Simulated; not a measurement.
How long does CCSD(T) take for CH7NOSi2?

CH7NOSi2 has 12 atoms, and is taken here as neutral and with spin multiplicity 1. A run at the CCSD(T)/def2-TZVPP level (275 basis functions) needed 3.5 min, on 4 threads of an Arm Neoverse V2. Every run below took under five minutes.

Neighbour distances include: Si–Si 2.59 Å, Si–N 1.73 Å, Si–C 1.91 Å, C–O 1.42 Å. Single points, run with an electronic-structure code. Each one ran with 4 threads of an Arm Neoverse V2.

Method     Basis                       Energy (hartree)  Correlation energy (hartree)  HOMO–LUMO gap (eV)  Dipole (D)  Wall time  Notes
LDA        def2-TZVPP (275 functions)  −747.69677        –                             4.41                –           1.5 s
revPBE-D4  def2-TZVPP (275 functions)  −751.24366        –                             4.55                –           2.5 s
B97M-V     def2-TZVPP (275 functions)  −751.21306        –                             5.11                –           12 s
r²SCAN-D4  def2-TZVPP (275 functions)  −751.24988        –                             5.15                1.46        6.5 s      also forces
HSE06-D4   def2-TZVPP (275 functions)  −750.94214        –                             5.94                –           4.1 s
PBE0-D4    def2-TZVPP (275 functions)  −750.96456        –                             6.71                –           3.9 s
ωB97X-V    def2-TZVPP (275 functions)  −751.24969        –                             11.00               –           10 s
PBE-QIDH   def2-TZVPP (275 functions)  −750.76396        –                             –                   –           7.0 s      13 frozen orbitals
MP2        def2-QZVPP (521 functions)  −750.18775        −0.92181                      –                   –           30 s       13 frozen orbitals
RPA@PBE    def2-TZVPP (275 functions)  −750.60487        −1.43192                      –                   –           7.0 s      13 frozen orbitals
CCSD(T)    def2-TZVPP (275 functions)  −750.17771        −0.93841                      –                   –           3.5 min    13 frozen orbitals

With matching settings and hardware, PBE-QIDH/def2-TZVPP took about 4.6 times as long as LDA/def2-TZVPP, RPA@PBE/def2-TZVPP about 4.6 times and CCSD(T)/def2-TZVPP about 140 times. No ratio to LDA/def2-TZVPP is drawn for r²SCAN-D4/def2-TZVPP or MP2/def2-QZVPP, since the runs differ in settings.

The CCSD(T)/def2-TZVPP run was launched with:
    dft run in.yaml --threads 4 --pin off --events-out ev --progress --plain --max-ram 10444MiB

Each time is the wall time of a single run on a host shared with other jobs, which makes it rough. The program was a development build of December 2026, and later builds may differ in speed. Unless noted, its times include a search for a lower state from other starts. Results belong to these settings; their convergence is not shown here.
